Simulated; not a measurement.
# Timings for CH6FKSi2: HF and r²SCAN

CH6FKSi2 (SMILES C[Si](F)([SiH3])[K]) has 11 atoms, and is taken here as neutral and with spin multiplicity 1. A run at the r²SCAN-D4/def2-SVP level (118 basis functions) took 3.9 s, on 2 threads of an Arm Neoverse V1. Every run below took under ten seconds.

Neighbour distances include: K–Si 3.14 Å, Si–Si 2.30 Å, Si–F 1.69 Å, Si–C 1.92 Å. Single points, run with an electronic-structure code. Hardware for each run: 2 threads of an Arm Neoverse V1.
- r²SCAN-D4 (def2-SVP, 118 functions; no search from other starts): 3.9 s; energy −1319.98803 hartree
- HF (STO-3G, 47 functions): 0.24 s; energy −1303.25946 hartree

No ratio is drawn from the two times, since the runs differ in settings.

The r²SCAN-D4/def2-SVP run was launched with `dft run input.yaml --threads 2 --pin off --max-ram 4350MiB --events-out events.jsonl --progress --plain --runs-dir runs`.

Times are wall-clock times, each measured once on a host shared with other jobs, which makes it rough. The program was a development build of December 2026, and later builds may differ in speed. Unless noted, its times include a search for a lower state from other starts. The results hold for the settings shown, and need not be converged.
